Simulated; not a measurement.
Timings for C2H9GeO2: HF and r²SCAN

C2H9GeO2 (SMILES OC[CH2][GeH2][OH2+]) has 14 atoms, and is taken here with a charge of +1 and with spin multiplicity 1. A run at the r²SCAN-D4/def2-SVP level (133 basis functions) finished in 4.5 s, on 2 threads of an Intel Xeon at 2.5 GHz (Skylake/Cascade Lake). Every run below took under ten seconds.

Neighbour distances include: Ge–O 2.07 Å, Ge–C 1.99 Å, C–O 1.43 Å, C–C 1.52 Å. Single points, computed with an electronic-structure code. Each one ran with 2 threads of an Intel Xeon at 2.5 GHz (Skylake/Cascade Lake).

Method     Basis                     Energy (hartree)  Wall time  Notes
r²SCAN-D4  def2-SVP (133 functions)  −2308.26359       4.5 s      no search from other starts
HF         STO-3G (47 functions)     −2279.35732       0.86 s

No cost ratio is given, since the runs differ in settings.

The r²SCAN-D4/def2-SVP run was launched with:
    dft run input.yaml --threads 2 --pin off --max-ram 4350MiB --events-out events.jsonl --progress --plain --runs-dir runs

Each time is the wall time of a single run on a shared host, where other jobs can slow it. The program was a development build of December 2026, and later builds may differ in speed. Unless noted, its times include a search for a lower state from other starts. Results belong to these settings; their convergence is not shown here.
